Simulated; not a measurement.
# How long does CCSD(T) take for CH4F2O2Si?

CH4F2O2Si (SMILES OC(F)(F)O[SiH3]) has 10 atoms, and is taken here as neutral and with spin multiplicity 1. A run at the CCSD(T)/def2-TZVPP level (253 basis functions) needed 3.8 min, on 4 threads of an Arm Neoverse V1. Every run below took under five minutes.

Neighbour distances include: Si–O 1.67 Å, C–F 1.35 to 1.36 Å, C–O 1.33 to 1.36 Å, Si–H 1.48 Å. Single points, computed with an electronic-structure code. Hardware for each run: 4 threads of an Arm Neoverse V1.

| Method | Basis | Energy (hartree) | Correlation energy (hartree) | HOMO–LUMO gap (eV) | Dipole (D) | Wall time | Notes |
| --- | --- | --- | --- | --- | --- | --- | --- |
| LDA | def2-TZVPP (253 functions) | −676.52241 | – | 6.84 | – | 1.2 s |  |
| BLYP-D4 | def2-TZVPP (253 functions) | −680.32758 | – | 7.03 | – | 2.5 s |  |
| B97M-V | def2-TZVPP (253 functions) | −680.18172 | – | 7.69 | – | 8.0 s |  |
| r²SCAN-D4 | def2-TZVPP (253 functions) | −680.17606 | – | 7.86 | 1.82 | 4.5 s | also forces |
| HSE06-D4 | def2-TZVPP (253 functions) | −679.84000 | – | 8.65 | – | 3.3 s |  |
| PBE0-D4 | def2-TZVPP (253 functions) | −679.86357 | – | 9.43 | – | 2.9 s |  |
| r²SCANh-D4 | def2-TZVPP (253 functions) | −680.15263 | – | 8.73 | – | 5.5 s |  |
| PBE-QIDH | def2-TZVPP (253 functions) | −679.72661 | – | – | – | 6.0 s | 10 frozen orbitals |
| MP2 | def2-QZVPP (475 functions) | −679.36231 | −1.35500 | – | – | 21 s | 10 frozen orbitals |
| RPA@PBE | def2-TZVPP (253 functions) | −679.83487 | −1.93600 | – | – | 6.0 s | 10 frozen orbitals |
| CCSD(T) | def2-TZVPP (253 functions) | −679.29602 | −1.31521 | – | – | 3.8 min | 10 frozen orbitals |

On like hardware and at like settings, PBE-QIDH/def2-TZVPP took about 4.8 times as long as LDA/def2-TZVPP, RPA@PBE/def2-TZVPP about 4.8 times and CCSD(T)/def2-TZVPP about 180 times. No ratio to LDA/def2-TZVPP is drawn for r²SCAN-D4/def2-TZVPP or MP2/def2-QZVPP, since the runs differ in settings.

The CCSD(T)/def2-TZVPP run was launched with `dft run in.yaml --threads 4 --pin off --events-out ev --progress --plain --max-ram 10444MiB`.

Each time is the wall time of a single run on a host shared with other jobs, which makes it rough. The times of the program are those of a development build of December 2026. Unless noted, its times include a search for a lower state from other starts. The results hold for the settings shown, and need not be converged.
